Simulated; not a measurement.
# ZnBSnSiH3 at 2 levels of theory: results, times and hardware

ZnBSnSiH3 (SMILES [BH]1[SiH]=[SnH][Zn]1) has 7 atoms, and is taken here as neutral and with spin multiplicity 1. A run at the r²SCAN-D4/def2-SVP level (104 basis functions) took 2.6 s, on 2 threads of an Arm Neoverse V2. Every run below took under ten seconds.

Neighbour distances include: Zn–Sn 2.60 Å, Sn–Si 2.57 Å, Zn–B 2.14 Å, B–Si 1.86 Å. Single points, computed with an electronic-structure code. Hardware for each run: 2 threads of an Arm Neoverse V2.

| Method | Basis | Energy (hartree) | HOMO–LUMO gap (eV) | Wall time | Notes |
| --- | --- | --- | --- | --- | --- |
| r²SCAN-D4 | def2-SVP (104 functions) | −2309.40367 | 1.84 | 2.6 s | no search from other starts; core potential |
| HF | STO-3G (62 functions) | −8032.17169 | – | 9.0 s |  |

No ratio is drawn from the two times, since the runs differ in settings.

The r²SCAN-D4/def2-SVP run was launched with `dft run input.yaml --threads 2 --pin off --max-ram 4350MiB --events-out events.jsonl --progress --plain --runs-dir runs`.

Times are wall-clock times, each measured once on a shared host, where other jobs can slow it. The program was a development build of December 2026, and later builds may differ in speed. Unless noted, its times include a search for a lower state from other starts. The results hold for the settings shown, and need not be converged.
